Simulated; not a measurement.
# The cost of calculations on TaGe3N3

The system is a periodic cell of composition TaGe3N3. A run at the r²SCAN level (7 atoms, 6×6×6 k mesh) finished in 2.7 min, on 1 thread of an Intel Xeon Platinum 8259CL (Cascade Lake). Every run below took under five minutes.

Cell: 7 atoms, space group P1, edges of 4.901, 5.012 and 5.051 Å, angles of 68.6°, 75.1° and 86.4°, 15.94 Å³ per atom. Single points with forces and stress, run with an electronic-structure code. Settings: no spin polarisation. Each one ran with 1 thread of an Intel Xeon Platinum 8259CL (Cascade Lake).
- PBE (plane waves to 420 eV with PAW; 4×4×4 mesh): 15 s; gap 0.66 eV, pressure 0.0 GPa, largest force 0.010 eV/Å
- r²SCAN (plane waves to 500 eV with PAW; 6×6×6 mesh): 2.7 min; gap 0.79 eV, pressure −4.0 GPa, largest force 0.377 eV/Å

No cost ratio is given, since the runs differ in settings.

The r²SCAN run was launched with `dft run input.yaml --threads 1 --pin off --max-ram 2560MiB --backend cpu --events-out ev --progress --plain --runs-dir out`.

Each time is the wall time of a single run on a shared host, where other jobs can slow it. The times of the program are those of a development build of December 2026. Gaps are read on the k mesh, which can miss the band edges. The results hold for the settings shown, and need not be converged.
